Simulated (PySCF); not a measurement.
# The cost of calculations on C4H12ORe

C4H12ORe has 18 atoms, and is taken here as neutral and with spin multiplicity 2. A run at the CAM-B3LYP level (162 basis functions) needed 19 s in PySCF, on 4 threads of an Arm Neoverse V2, building on an earlier run. Every run below took under a minute.

Neighbour distances: Re–O 1.68 Å, Re–C 2.12 Å, C–H 1.10 Å. Single points with forces, run with PySCF 2.14.0. Settings: Re def2-SVP with ECP60, O def2-SVP, C def2-SVP, H def2-SVP (162 functions); unrestricted; density fitting; started from an earlier run. Hardware for each run: 4 threads of an Arm Neoverse V2.
- TPSS: 26 s; energy −313.05448 hartree, dipole 2.02 D
- r²SCAN: 26 s; energy −312.89901 hartree, dipole 2.16 D
- CAM-B3LYP: 19 s; energy −312.78935 hartree, dipole 2.20 D

No ratio to TPSS is drawn for CAM-B3LYP, because of a start from an earlier run.

The CAM-B3LYP run was launched with `OMP_NUM_THREADS=4 python run.py`.

Times are wall-clock times, each measured once on a host shared with other jobs, which makes it rough. The results hold for the settings shown, and need not be converged.
